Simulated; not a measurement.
# The cost of calculations on BSi2H8O

BSi2H8O (SMILES B[O+]([SiH3])[SiH3]) has 12 atoms, and is taken here with a charge of +1 and with spin multiplicity 1. A run at the CCSD(T)/def2-SVP level (104 basis functions) needed 23 s, on 1 thread of an AMD EPYC (Zen 3). Every run below took under a minute.

Neighbour distances: Si–O 1.84 Å, B–O 1.42 Å, Si–H 1.47 Å, B–H 1.18 to 1.19 Å. Single points, computed with an electronic-structure code. Hardware for each run: 1 thread of an AMD EPYC (Zen 3).
- PBE0 (def2-TZVPD, 235 functions; also forces): 30 s; energy −683.33590 hartree, HOMO–LUMO gap 8.39 eV
- MP2 (def2-TZVPP, 258 functions; 12 frozen orbitals): 24 s; energy −682.54473 hartree, correlation energy −0.58049 hartree
- CCSD(T) (def2-SVP, 104 functions; 12 frozen orbitals): 23 s; energy −682.17110 hartree, correlation energy −0.53807 hartree

No ratio to PBE0/def2-TZVPD is drawn for MP2/def2-TZVPP or CCSD(T)/def2-SVP, since the runs differ in settings.

Another geometry was used too. Neighbour distances: Si–O 1.82 to 1.84 Å, B–O 1.36 Å, Si–H 1.45 to 1.46 Å, B–H 1.16 to 1.17 Å. Single point, run with an electronic-structure code. Settings: def2-SVP (104 functions); no search from other starts. r²SCAN-D4 took 5.7 s on 1 thread of an AMD EPYC (Zen 3). Result: energy −683.26347 hartree, HOMO–LUMO gap 6.77 eV.

The CCSD(T)/def2-SVP run was launched with `dft run input.yaml --threads 1 --pin off --max-ram 2610MiB --events-out events.jsonl --progress --plain --runs-dir runs`.

Each time is the wall time of a single run on a host shared with other jobs, which makes it rough. The program was a development build of December 2026, and later builds may differ in speed. Unless noted, its times include a search for a lower state from other starts. Results belong to these settings; their convergence is not shown here.
